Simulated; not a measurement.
# What PBE and G₀W₀@PBE cost for LiBiS2

The system is a crystal of composition LiBiS2. A run at the G₀W₀@PBE level (4 atoms, 4×4×4 k mesh) took 15 min, on 2 threads of an Arm Neoverse V1.

Starting cell: 4 atoms, space group R-3m, edges of 6.693 Å, angles of 34.4°, 21.35 Å³ per atom. Relaxations of cell and atoms, computed with an electronic-structure code. Settings: no spin polarisation. Each run used 1 thread of an Arm Neoverse V1.
- PBE (plane waves to 420 eV with PAW; 12×12×12 mesh): 86 s; relaxed volume 21.75 Å³/atom, gap 1.42 eV
- r²SCAN (plane waves to 500 eV with PAW; 9×9×9 mesh): 1.7 min; relaxed volume 21.52 Å³/atom, gap 1.79 eV

No cost ratio is given, since the runs differ in settings.

Another cell: 4 atoms, space group R-3m, edges of 6.730 Å, angles of 34.3°, 21.53 Å³ per atom. Single points, run with an electronic-structure code. Settings: plane waves to 420 eV with PAW; a 4×4×4 k mesh; no spin polarisation. Each run used 2 threads of an Arm Neoverse V1.
- G₀W₀@HSE06 (323 empty bands; screening to 140 eV; contour deformation): 7.4 min; gap 2.25 eV
- G₀W₀@LDA (323 empty bands; screening to 140 eV; contour deformation): 3.9 min; gap 1.95 eV
- G₀W₀@PBE (595 empty bands; screening to 210 eV; contour deformation): 15 min; gap 2.04 eV

The 2.25 eV of G₀W₀@HSE06 is a quasiparticle gap; its starting point has 2.02 eV.

The G₀W₀@PBE run was launched with `dft run input.yaml --threads 2 --pin off --max-ram 3686MiB --backend cpu --events-out ev --progress --plain --runs-dir out`.

Each time is the wall time of a single run on a shared host, where other jobs can slow it. The times of the program are those of a development build of December 2026. Gaps are read on the k mesh, which can miss the band edges. The results hold for the settings shown, and need not be converged.
